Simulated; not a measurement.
# Cu3O2: results and run times by method

The system is a crystal of composition Cu3O2. A run at the r²SCAN level (5 atoms, 12×12×12 k mesh) took 3.3 min, on 1 thread of an Arm Neoverse V2. Every run below took under five minutes.

Cell: 5 atoms, space group R-3m, edges of 4.066 Å, angles of 93.5°, 13.36 Å³ per atom. Single points with forces, stress, bands on a path, DOS, Bader charges and populations, computed with an electronic-structure code. Settings: a 12×12×12 k mesh; no spin polarisation. Each one ran with 1 thread of an Arm Neoverse V2.

| Method | Basis | Gap (eV) | Pressure (GPa) | Largest force (eV/Å) | Wall time | Notes |
| --- | --- | --- | --- | --- | --- | --- |
| PBE | PAW, 420 eV | none | 0.0 | 0.002 | 2.1 min | also fields on a grid |
| r²SCAN | PAW, 500 eV | none | −4.9 | 0.291 | 3.3 min |  |

No ratio is drawn from the two times, since the runs differ in settings.

The r²SCAN run was launched with `dft run input.yaml --threads 1 --pin off --max-ram 2560MiB --backend cpu --events-out ev --progress --plain --runs-dir out`.

Times are wall-clock times, each measured once on a host shared with other jobs, which makes it rough. The program was a development build of December 2026, and later builds may differ in speed. The results hold for the settings shown, and need not be converged.
